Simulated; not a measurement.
# Li5H8: results and run times by method

Li5H8 has 13 atoms, and is taken here with a charge of +1 and with spin multiplicity 1. A run at the CCSD(T)/def2-TZVPP level (207 basis functions) needed 38 s, on 4 threads of an Arm Neoverse V1, building on an earlier run. Every run below took under a minute.

Neighbour distances: Li–Li 2.44 to 3.12 Å, Li–H 1.73 to 1.89 Å, H–H 0.75 Å. No bond of normal length joins Li5H4, H2 and H2, which come within 2.09 Å. Single points, run with an electronic-structure code. Settings: no search from other starts. Each one ran with 4 threads of an Arm Neoverse V1.

| Method | Basis | Energy (hartree) | Correlation energy (hartree) | HOMO–LUMO gap (eV) | Wall time | Notes |
| --- | --- | --- | --- | --- | --- | --- |
| PBE-D4 | def2-TZVP (118 functions) | −42.09177 | – | 4.17 | 0.80 s | started from an earlier run |
| B97M-V | def2-TZVP (118 functions) | −42.39705 | – | 4.75 | 4.9 s | started from an earlier run |
| r²SCAN-D4 | def2-TZVP (118 functions) | −42.20237 | – | 4.91 | 1.9 s | started from an earlier run; also forces |
| HF | 6-31G (61 functions) | −41.70299 | – | 10.71 | 0.20 s |  |
| B3LYP-D4 | def2-TZVP (118 functions) | −42.31126 | – | 5.60 | 0.90 s | started from an earlier run |
| HSE06-D4 | def2-TZVP (118 functions) | −42.11815 | – | 5.19 | 1.0 s | started from an earlier run |
| ωB97M-V | def2-TZVP (118 functions) | −42.15630 | – | 9.23 | 3.8 s | started from an earlier run |
| PBE-QIDH | def2-TZVP (118 functions) | −42.13427 | – | – | 1.2 s | no frozen orbitals; started from an earlier run |
| MP2 | def2-TZVP (118 functions) | −42.04619 | −0.30512 | – | 0.35 s | no frozen orbitals; started from an earlier run |
| RPA@PBE | def2-TZVP (118 functions) | −42.41024 | −0.68900 | – | 1.5 s | no frozen orbitals; started from an earlier run |
| CCSD(T) | def2-TZVPP (207 functions) | −42.16015 | −0.41030 | – | 38 s | no frozen orbitals; started from an earlier run |

No ratio to PBE-D4/def2-TZVP is drawn for the higher levels, because of different settings or a start from an earlier run.

The CCSD(T)/def2-TZVPP run was launched with `dft run in.yaml --threads 4 --pin off --events-out ev --progress --plain --max-ram 3916MiB`.

Each time is the wall time of a single run on a host shared with other jobs, which makes it rough. The times of the program are those of a development build of December 2026. The results hold for the settings shown, and need not be converged.
